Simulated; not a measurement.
# What PBE and MP2 cost for MoSe4

MoSe4 has 5 atoms, and is taken here as neutral and with spin multiplicity 3, which need not be its ground state. A run at the MP2/def2-TZVP level (232 basis functions) took 25 s, on 4 threads of an Arm Neoverse V2, building on an earlier run.

Neighbour distances: Mo–Se 2.25 to 2.55 Å, Se–Se 2.28 Å. Single points, run with an electronic-structure code. Settings: def2-TZVP (232 functions); unrestricted; no search from other starts; core potential; started from an earlier run. Hardware for each run: 4 threads of an Arm Neoverse V2.

| Method | Energy (hartree) | Correlation energy (hartree) | Wall time | Notes |
| --- | --- | --- | --- | --- |
| LDA | −9660.82995 | – | 5.0 s |  |
| PBE-D4 | −9673.21220 | – | 10 s |  |
| r²SCAN-D4 | −9674.59458 | – | 24 s |  |
| PBE0-D4 | −9673.44572 | – | 19 s |  |
| MP2 | −9668.50513 | −1.47635 | 25 s | 36 frozen orbitals |

No ratio to PBE-D4 is drawn for r²SCAN-D4, PBE0-D4 or MP2, because of a start from an earlier run. ⟨S²⟩ of the unrestricted determinant reaches 3.25, against 2.00 for a pure spin state.

The MP2 run was launched with `dft run in.yaml --threads 4 --pin off --events-out ev --progress --plain --max-ram 4787MiB`.

Each time is the wall time of a single run on a host shared with other jobs, which makes it rough. The program was a development build of December 2026, and later builds may differ in speed. The results hold for the settings shown, and need not be converged.
